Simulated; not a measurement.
C4H7Br: results and run times by method

C4H7Br (SMILES C=C(C)CBr) has 12 atoms, and is taken here as neutral and with spin multiplicity 1. A run at the CCSD(T)/def2-TZVPP level (270 basis functions) needed 4.8 min, on 4 threads of an Arm Neoverse V2.

Neighbour distances: C–Br 1.97 Å, C–C 1.33 to 1.49 Å, C–H 1.08 to 1.09 Å. Single points, run with an electronic-structure code. Hardware for each run: 4 threads of an Arm Neoverse V2.

Method        Basis                       Energy (hartree)  Correlation energy (hartree)  HOMO–LUMO gap (eV)  Dipole (D)  Wall time  Notes
LDA           def2-TZVPP (270 functions)  −2725.79491       –                             4.69                –           1.4 s
revPBE-D4     def2-TZVPP (270 functions)  −2730.59889       –                             4.78                –           2.2 s
B97M-V        def2-TZVPP (270 functions)  −2730.38106       –                             5.28                –           11 s
r²SCAN-D4     def2-TZVPP (270 functions)  −2730.72537       –                             5.17                1.99        5.5 s      also forces
CAM-B3LYP-D4  def2-TZVPP (270 functions)  −2730.87732       –                             9.27                –           4.1 s
HSE06-D4      def2-TZVPP (270 functions)  −2730.34644       –                             6.08                –           3.7 s
PBE0-D4       def2-TZVPP (270 functions)  −2730.35226       –                             6.86                –           3.5 s
B2PLYP        def2-TZVPP (270 functions)  −2730.30503       –                             –                   –           6.5 s      13 frozen orbitals
MP2           def2-QZVPP (527 functions)  −2729.37379       −1.31118                      –                   –           31 s       13 frozen orbitals
RPA@PBE       def2-TZVPP (270 functions)  −2729.48507       −1.53161                      –                   –           5.5 s      13 frozen orbitals
CCSD(T)       def2-TZVPP (270 functions)  −2729.03923       −1.03305                      –                   –           4.8 min    13 frozen orbitals

At the same numerical settings on the same kind of machine, B2PLYP/def2-TZVPP took about 4.8 times as long as LDA/def2-TZVPP, RPA@PBE/def2-TZVPP about 4.1 times and CCSD(T)/def2-TZVPP about 210 times. No ratio to LDA/def2-TZVPP is drawn for r²SCAN-D4/def2-TZVPP or MP2/def2-QZVPP, since the runs differ in settings.

The CCSD(T)/def2-TZVPP run was launched with:
    dft run in.yaml --threads 4 --pin off --events-out ev --progress --plain --max-ram 10444MiB

Times are wall-clock times, each measured once on a host shared with other jobs, which makes it rough. The times of the program are those of a development build of December 2026. Unless noted, its times include a search for a lower state from other starts. Results belong to these settings; their convergence is not shown here.
